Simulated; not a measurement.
# What PBE and CCSD(T) cost for Rb2H

Rb2H has 3 atoms, and is taken here as neutral and with spin multiplicity 4, which need not be its ground state. A run at the CCSD(T)/def2-TZVPP level (94 basis functions) needed 6.5 s, on 4 threads of an Intel Xeon at 2.5 GHz, building on an earlier run. Every run below took under ten seconds.

No bond of normal length joins Rb, Rb and H, which come within 3.43 Å. Single points, computed with an electronic-structure code. Settings: unrestricted; no search from other starts; core potential; started from an earlier run. Hardware for each run: 4 threads of an Intel Xeon at 2.5 GHz.

| Method | Basis | Energy (hartree) | Correlation energy (hartree) | Wall time | Notes |
| --- | --- | --- | --- | --- | --- |
| BLYP-D4 | def2-TZVP (72 functions) | −48.64935 | – | 2.2 s |  |
| PBE-D4 | def2-TZVP (72 functions) | −48.68533 | – | 2.0 s |  |
| r²SCAN-D4 | def2-TZVP (72 functions) | −48.69243 | – | 3.3 s |  |
| HF | def2-TZVP (72 functions) | −48.09453 | – | 0.56 s |  |
| HSE06-D4 | def2-TZVP (72 functions) | −48.67925 | – | 2.5 s |  |
| r²SCAN0-D4 | def2-TZVP (72 functions) | −48.66702 | – | 3.4 s |  |
| r²SCANh-D4 | def2-TZVP (72 functions) | −48.68240 | – | 3.6 s |  |
| MP2 | def2-TZVP (72 functions) | −48.23438 | −0.13985 | 0.71 s | no frozen orbitals |
| RPA@PBE | def2-TZVP (72 functions) | −48.34924 | −0.26071 | 2.3 s | no frozen orbitals |
| CCSD(T) | def2-TZVPP (94 functions) | −48.31354 | −0.21890 | 6.5 s | no frozen orbitals |

No ratio to PBE-D4/def2-TZVP is drawn for the higher levels, because of different settings or a start from an earlier run.

The CCSD(T)/def2-TZVPP run was launched with `dft run in.yaml --threads 4 --pin off --events-out ev --progress --plain --max-ram 3916MiB`.

Each time is the wall time of a single run on a shared host, where other jobs can slow it. The times of the program are those of a development build of December 2026. Results belong to these settings; their convergence is not shown here.
